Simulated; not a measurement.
# The cost of calculations on W24CuSe48

The system is a supercell of composition W24CuSe48 with a charge of −1 per cell. A run at the HSE06 level (73 atoms, 1×1×1 shifted k mesh) finished in 2.3 min, on one NVIDIA H100 GPU and 4 threads of an AMD EPYC 7R13 (Zen 3), building on an earlier run.

Cell: 73 atoms, edges of 11.258, 11.258 and 12.826 Å, angles of 90°, 90° and 120°, 19.29 Å³ per atom. Single points with forces, run with an electronic-structure code. Settings: spin-polarised; total moment held. Hardware for each run: one NVIDIA H100 GPU and 4 threads of an AMD EPYC 7R13 (Zen 3).
- PBE (plane waves to 420 eV with PAW (an earlier set); 2×2×2 shifted mesh; started from an earlier run; also populations, field gradients and analysis of states): 43 s; no gap, largest force 0.140 eV/Å, net moment 2.00 μB
- r²SCAN (plane waves to 500 eV with PAW (an earlier set); 2×2×2 shifted mesh): 31 s; no gap, largest force 0.400 eV/Å, net moment 2.00 μB
- HSE06 (plane waves to 420 eV with PAW (an earlier set); 1×1×1 shifted mesh; started from an earlier run; also populations, field gradients and analysis of states): 2.3 min; largest force 0.558 eV/Å

No ratio to PBE is drawn for r²SCAN or HSE06, since the runs differ in settings. At one k point in this cell, the results of HSE06 may be off.

Each time is the wall time of a single run on a host shared with other jobs, which makes it rough. Other jobs may have used the GPU too. The times of the program are those of a development build of December 2026. With spin, its times can include a search for a lower state. The results hold for the settings shown, and need not be converged.
